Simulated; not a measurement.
# What PBE and HSE06 cost for Ti8O15Cl

The system is a supercell of composition Ti8O15Cl with a charge of +1 per cell. A run at the HSE06 level (24 atoms, 1×1×1 shifted k mesh) finished in 15 s, on 8 threads of an Intel Xeon Platinum 8259CL (Cascade Lake), building on an earlier run. Every run below took under a minute.

Cell: 24 atoms, edges of 7.597, 7.597 and 5.545 Å, angles of 110°, 110° and 90°, 11.67 Å³ per atom. Single points with forces, computed with an electronic-structure code. Settings: a 1×1×1 shifted k mesh; no spin polarisation. Each one ran with 8 threads of an Intel Xeon Platinum 8259CL (Cascade Lake).

| Method | Basis | Gap (eV) | Largest force (eV/Å) | Wall time | Notes |
| --- | --- | --- | --- | --- | --- |
| PBE | PAW (an earlier set), 550 eV | 2.97 | 0.017 | 2.9 s |  |
| r²SCAN | PAW (an earlier set), 500 eV | 3.33 | 0.145 | 3.6 s |  |
| HSE06 | PAW (an earlier set), 420 eV | 4.55 | 0.425 | 15 s | started from an earlier run; also populations and analysis of states |

No ratio to PBE is drawn for r²SCAN or HSE06, since the runs differ in settings.

The HSE06 run was launched with `dft run input.yaml --threads 8 --pin off --max-ram 19783MiB --backend cpu --events-out ev --progress --plain --runs-dir out`.

Times are wall-clock times, each measured once on a host shared with other jobs, which makes it rough. The program was a development build of December 2026, and later builds may differ in speed. Gaps lie between the cell's highest filled and lowest empty level on the k mesh. The 1×1×1 mesh is coarse, and a denser one would cost more. Results belong to these settings; their convergence is not shown here.
